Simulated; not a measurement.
# BSiNH3 at 2 levels of theory: results, times and hardware

BSiNH3 (SMILES [B]=N[SiH3]) has 6 atoms, and is taken here as neutral and with spin multiplicity 2. A run at the r²SCAN-D4/def2-SVP level (61 basis functions) needed 2.4 s, on 1 thread of an Arm Neoverse V1. Every run below took under ten seconds.

Neighbour distances: Si–N 1.72 Å, B–N 1.25 Å, Si–H 1.46 Å. Single points, computed with an electronic-structure code. Settings: unrestricted. Each one ran with 1 thread of an Arm Neoverse V1.

| Method | Basis | Energy (hartree) | Wall time | Notes |
| --- | --- | --- | --- | --- |
| r²SCAN-D4 | def2-SVP (61 functions) | −370.61299 | 2.4 s | no search from other starts |
| HF | STO-3G (22 functions) | −365.41753 | 0.12 s |  |

No ratio is drawn from the two times, since the runs differ in settings. ⟨S²⟩ of the unrestricted determinant reaches 0.95, against 0.75 for a pure spin state.

The r²SCAN-D4/def2-SVP run was launched with `dft run input.yaml --threads 1 --pin off --max-ram 2610MiB --events-out events.jsonl --progress --plain --runs-dir runs`.

Times are wall-clock times, each measured once on a shared host, where other jobs can slow it. The program was a development build of December 2026, and later builds may differ in speed. Unless noted, its times include a search for a lower state from other starts. Results belong to these settings; their convergence is not shown here.
